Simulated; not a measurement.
# The cost of calculations on CsCdBr3

The system is a crystal of composition CsCdBr3. A run at the HSE06 level (10 atoms, 3×3×3 k mesh) took 2.1 min, on one NVIDIA H100 GPU and 2 threads of an AMD EPYC 7R13 (Zen 3).

Cell: 10 atoms, space group P6_3/mmc, edges of 7.766, 7.766 and 6.764 Å, angles of 90°, 90° and 120°, 35.33 Å³ per atom. Single points with forces, stress and bands on a path, computed with an electronic-structure code. Settings: no spin polarisation.
- PBE (plane waves to 420 eV with PAW; 6×6×6 mesh): 58 s on 2 threads of an AMD EPYC 7R13 (Zen 3); gap 2.97 eV, pressure 1.0 GPa, largest force 0.114 eV/Å
- r²SCAN (plane waves to 500 eV with PAW; 6×6×6 mesh): 52 s on 2 threads of an AMD EPYC 7R13 (Zen 3); gap 3.60 eV, pressure 0.0 GPa, largest force 0.003 eV/Å
- HSE06 (plane waves to 420 eV with PAW; 3×3×3 mesh): 2.1 min on one NVIDIA H100 GPU and 2 threads of an AMD EPYC 7R13 (Zen 3); gap 4.14 eV, pressure 0.3 GPa, largest force 0.050 eV/Å
- PBE0 (plane waves to 420 eV with PAW; 3×3×3 mesh): 2.9 min on one NVIDIA H100 GPU and 2 threads of an AMD EPYC 7R13 (Zen 3); gap 4.83 eV, pressure 0.2 GPa, largest force 0.056 eV/Å

No ratio to PBE is drawn for r²SCAN, HSE06 or PBE0, since the runs differ in hardware or settings. A busy host probably lengthened the run of PBE0.

Starting cell: 10 atoms, space group P6_3/mmc, edges of 7.906, 7.906 and 6.909 Å, angles of 90°, 90° and 120°, 37.40 Å³ per atom. Relaxation of cell and atoms, computed with an electronic-structure code. Settings: plane waves to 500 eV with PAW; a 6×6×6 k mesh; no spin polarisation. r²SCAN took 3.0 min on 2 threads of an AMD EPYC 7R13 (Zen 3). Result: relaxed volume 35.33 Å³/atom, gap 3.60 eV.

The r²SCAN (relaxation) run was launched with `dft run input.yaml --threads 2 --pin off --max-ram 29491MiB --backend cpu --events-out ev --progress --plain --runs-dir out`.

Times are wall-clock times, each measured once on a host shared with other jobs, which makes it rough. Other jobs may have used the GPU too. The times of the program are those of a development build of December 2026. Gaps are read on the k mesh, which can miss the band edges. Results belong to these settings; their convergence is not shown here.
